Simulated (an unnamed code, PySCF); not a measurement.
# C3H10B2ClN: results and run times by method

C3H10B2ClN (SMILES CB(C)NB(C)Cl) has 17 atoms, and is taken here as neutral and with spin multiplicity 1. A run at the CCSD(T)/def2-SVP level (152 basis functions) took 33 s in the unnamed code, on 4 threads of an Arm Neoverse V1.

Neighbour distances include: B–Cl 1.80 Å, B–N 1.43 to 1.44 Å, B–C 1.57 to 1.58 Å, N–H 1.03 Å. Single points, run with the unnamed code. Each run used 4 threads of an Arm Neoverse V1.

| Method | Basis | Energy (hartree) | Correlation energy (hartree) | Wall time | Notes |
| --- | --- | --- | --- | --- | --- |
| MP2 | def2-TZVPP (368 functions) | −684.12641 | −1.12640 | 9.3 s | 11 frozen orbitals |
| CCSD(T) | def2-SVP (152 functions) | −683.61088 | −1.00750 | 33 s | 11 frozen orbitals |

No cost ratio is given, since the runs differ in settings.

Another geometry was used too. Neighbour distances include: B–Cl 1.74 Å, B–N 1.41 to 1.42 Å, B–C 1.58 Å, N–H 1.01 Å. NMR calculation with field gradients, run with PySCF 2.14.0 (with in-house routines). Settings: pcSseg-1 (176 functions); density fitting; PBE0. Result: mean C shielding 177.3 ppm, mean H shielding 30.46 ppm, HOMO–LUMO gap 7.97 eV.

Another geometry was used too. Neighbour distances include: B–Cl 1.75 Å, B–N 1.41 to 1.42 Å, B–C 1.58 Å, N–H 1.01 Å. Single point, computed with the unnamed code. Settings: def2-SVP (152 functions); no search from other starts. r²SCAN-D4 took 2.1 s on 4 threads of an Arm Neoverse V1. Result: energy −684.67220 hartree.

The CCSD(T)/def2-SVP run was launched with `dft run input.yaml --threads 4 --pin off --max-ram 7830MiB --events-out events.jsonl --progress --plain --runs-dir runs`.

Each time is the wall time of a single run on a shared host, where other jobs can slow it. The times of the unnamed code are those of a development build of December 2026. Unless noted, its times include a search for a lower state from other starts. The results hold for the settings shown, and need not be converged.
